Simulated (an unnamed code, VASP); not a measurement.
# SnGeSe2 at 4 levels of theory: results, times and hardware

The system is a crystal of composition SnGeSe2. A run at the HSE06 level (4 atoms, 4×4×4 k mesh) finished in 57 s in the unnamed code, on 4 threads of an Arm Neoverse N1.

Cell: 4 atoms, space group R-3m, edges of 7.139 Å, angles of 33.4°, 24.59 Å³ per atom. Single points with forces and stress, run with the unnamed code. Settings: no spin polarisation.

| Method | Basis | k mesh | Gap (eV) | Pressure (GPa) | Largest force (eV/Å) | Wall time | Hardware | Notes |
| --- | --- | --- | --- | --- | --- | --- | --- | --- |
| PBE | PAW, 420 eV | 8×8×8 | 0.35 | 1.3 | 0.039 | 16 s | 2 threads, Arm Neoverse N1 | also bands on a path |
| r²SCAN | PAW, 500 eV | 6×6×6 | 0.23 | 0.0 | 0.001 | 12 s | 4 threads, Arm Neoverse N1 | also fields on a grid |
| HSE06 | PAW, 420 eV | 4×4×4 | 0.19 | −0.8 | 0.010 | 57 s | 4 threads, Arm Neoverse N1 |  |

No ratio to PBE is drawn for r²SCAN or HSE06, since the runs differ in hardware and settings.

Starting cell: 4 atoms, space group R-3m, edges of 7.067 Å, angles of 33.4°, 23.79 Å³ per atom. Relaxation of cell and atoms, run with VASP 6.6.1. Settings: plane waves to 550 eV with PAW (Ge_d, Se, Sn_d); a 6×6×6 k mesh; no spin polarisation; r²SCAN+rVV10 with 1 MPI rank on an AMD EPYC (Zen 5). Result: relaxed volume 24.26 Å³/atom, gap 0.30 eV.

The HSE06 run was launched with `dft run input.yaml --threads 4 --pin off --max-ram 3686MiB --backend cpu --events-out ev --progress --plain --runs-dir out`.

Each time is the wall time of a single run on a shared host, where other jobs can slow it. The times of the unnamed code are those of a development build of December 2026. Gaps are read on the k mesh, which can miss the band edges. Results belong to these settings; their convergence is not shown here.
